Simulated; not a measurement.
# The cost of calculations on CH3F3GeO

CH3F3GeO (SMILES FC(F)(F)[O][GeH3]) has 9 atoms, and is taken here as neutral and with spin multiplicity 1. A run at the CCSD(T)/def2-TZVPP level (245 basis functions) took 6.7 min, on 4 threads of an Arm Neoverse V1. Every run below took under ten minutes.

Neighbour distances: Ge–O 1.82 Å, C–F 1.33 to 1.35 Å, C–O 1.32 Å, Ge–H 1.53 Å. Single points, run with an electronic-structure code. Hardware for each run: 4 threads of an Arm Neoverse V1.

| Method | Basis | Energy (hartree) | Correlation energy (hartree) | HOMO–LUMO gap (eV) | Dipole (D) | Wall time | Notes |
| --- | --- | --- | --- | --- | --- | --- | --- |
| BLYP-D4 | def2-TZVPP (245 functions) | −2491.89807 | – | 6.73 | – | 2.3 s |  |
| revPBE-D4 | def2-TZVPP (245 functions) | −2491.59690 | – | 6.79 | – | 2.3 s |  |
| B97M-V | def2-TZVPP (245 functions) | −2491.36810 | – | 7.48 | – | 9.0 s |  |
| r²SCAN-D4 | def2-TZVPP (245 functions) | −2491.69977 | – | 7.48 | 3.11 | 6.0 s | also forces |
| HSE06-D4 | def2-TZVPP (245 functions) | −2491.20145 | – | 8.48 | – | 4.1 s |  |
| PBE0-D4 | def2-TZVPP (245 functions) | −2491.21838 | – | 9.26 | – | 3.6 s |  |
| r²SCANh-D4 | def2-TZVPP (245 functions) | −2491.66866 | – | 8.40 | – | 6.5 s |  |
| PBE-QIDH | def2-TZVPP (245 functions) | −2490.83741 | – | – | – | 7.0 s | 14 frozen orbitals |
| MP2 | def2-QZVPP (464 functions) | −2490.20039 | −1.75502 | – | – | 28 s | 14 frozen orbitals |
| RPA@PBE | def2-TZVPP (245 functions) | −2490.39806 | −2.11018 | – | – | 6.5 s | 14 frozen orbitals |
| CCSD(T) | def2-TZVPP (245 functions) | −2489.83351 | −1.44860 | – | – | 6.7 min | 14 frozen orbitals |

With matching settings and hardware, PBE-QIDH/def2-TZVPP took about 3.0 times as long as BLYP-D4/def2-TZVPP, RPA@PBE/def2-TZVPP about 2.8 times and CCSD(T)/def2-TZVPP about 170 times. No ratio to BLYP-D4/def2-TZVPP is drawn for r²SCAN-D4/def2-TZVPP or MP2/def2-QZVPP, since the runs differ in settings.

The CCSD(T)/def2-TZVPP run was launched with `dft run in.yaml --threads 4 --pin off --events-out ev --progress --plain --max-ram 10444MiB`.

Times are wall-clock times, each measured once on a shared host, where other jobs can slow it. The program was a development build of December 2026, and later builds may differ in speed. Unless noted, its times include a search for a lower state from other starts. The results hold for the settings shown, and need not be converged.
